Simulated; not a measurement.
# How long does PBE0 take for Zn2Br4?

Zn2Br4 has 6 atoms, and is taken here as neutral and with spin multiplicity 3, which need not be its ground state. A run at the PBE0-D4/def2-TZVP level (288 basis functions) finished in 93 s, on 4 threads of an Arm Neoverse V1. Every run below took under five minutes.

Neighbour distances: Zn–Br 2.24 to 2.44 Å. Single points, run with an electronic-structure code. Settings: def2-TZVP (288 functions); unrestricted; no search from other starts. Each run used 4 threads of an Arm Neoverse V1.
- PBE-D4 (started from an earlier run): 49 s; energy −13853.43968 hartree
- r²SCAN-D4 (started from an earlier run): 61 s; energy −13855.42304 hartree
- PBE0-D4: 93 s; energy −13853.81749 hartree

No ratio to PBE-D4 is drawn for r²SCAN-D4 or PBE0-D4, because of different settings or a start from an earlier run.

The PBE0-D4 run was launched with `dft run in.yaml --threads 4 --pin off --events-out ev --progress --plain --max-ram 8704MiB`.

Each time is the wall time of a single run on a shared host, where other jobs can slow it. The times of the program are those of a development build of December 2026. The results hold for the settings shown, and need not be converged.
